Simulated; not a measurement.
What PBE and HSE06 cost for LuGe2

The system is a crystal of composition LuGe2. A run at the HSE06 level (3 atoms, 6×6×6 k mesh) needed 79 s, on 2 threads of an Arm Neoverse V2. Every run below took under five minutes.

Cell: 3 atoms, space group P6/mmm, edges of 4.401, 4.401 and 3.759 Å, angles of 90°, 90° and 120°, 21.02 Å³ per atom. Single points with forces, stress, populations and fields on a grid, computed with an electronic-structure code. Settings: no spin polarisation. Hardware for each run: 2 threads of an Arm Neoverse V2.

Method  Basis        k mesh   Gap (eV)  Pressure (GPa)  Wall time  Notes
PBE     PAW, 420 eV  10×10×8  none      0.0             26 s       also bands on a path, DOS and Bader charges
r²SCAN  PAW, 500 eV  10×10×8  none      −2.2            16 s
HSE06   PAW, 420 eV  6×6×6    none      −0.4            79 s

No ratio to PBE is drawn for r²SCAN or HSE06, since the runs differ in settings.

The HSE06 run was launched with:
    dft run input.yaml --threads 2 --pin off --max-ram 2662MiB --backend cpu --events-out ev --progress --plain --runs-dir out

Times are wall-clock times, each measured once on a shared host, where other jobs can slow it. The times of the program are those of a development build of December 2026. The results hold for the settings shown, and need not be converged.
